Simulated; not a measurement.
# Timings for CH5NTe: HF and r²SCAN

CH5NTe (SMILES C[N-][TeH2+]) has 8 atoms, and is taken here as neutral and with spin multiplicity 1. A run at the r²SCAN-D4/def2-SVP level (79 basis functions) needed 2.4 s, on 1 thread of an Arm Neoverse V1. Every run below took under ten seconds.

Neighbour distances: N–Te 1.89 Å, C–N 1.45 Å, Te–H 1.71 Å, C–H 1.09 to 1.10 Å. Single points, computed with an electronic-structure code. Hardware for each run: 1 thread of an Arm Neoverse V1.
- r²SCAN-D4 (def2-SVP, 79 functions; no search from other starts; core potential): 2.4 s; energy −363.73001 hartree
- HF (STO-3G, 42 functions): 0.50 s; energy −6640.96685 hartree

No cost ratio is given, since the runs differ in settings.

The r²SCAN-D4/def2-SVP run was launched with `dft run input.yaml --threads 1 --pin off --max-ram 2610MiB --events-out events.jsonl --progress --plain --runs-dir runs`.

Each time is the wall time of a single run on a host shared with other jobs, which makes it rough. The times of the program are those of a development build of December 2026. Unless noted, its times include a search for a lower state from other starts. Results belong to these settings; their convergence is not shown here.
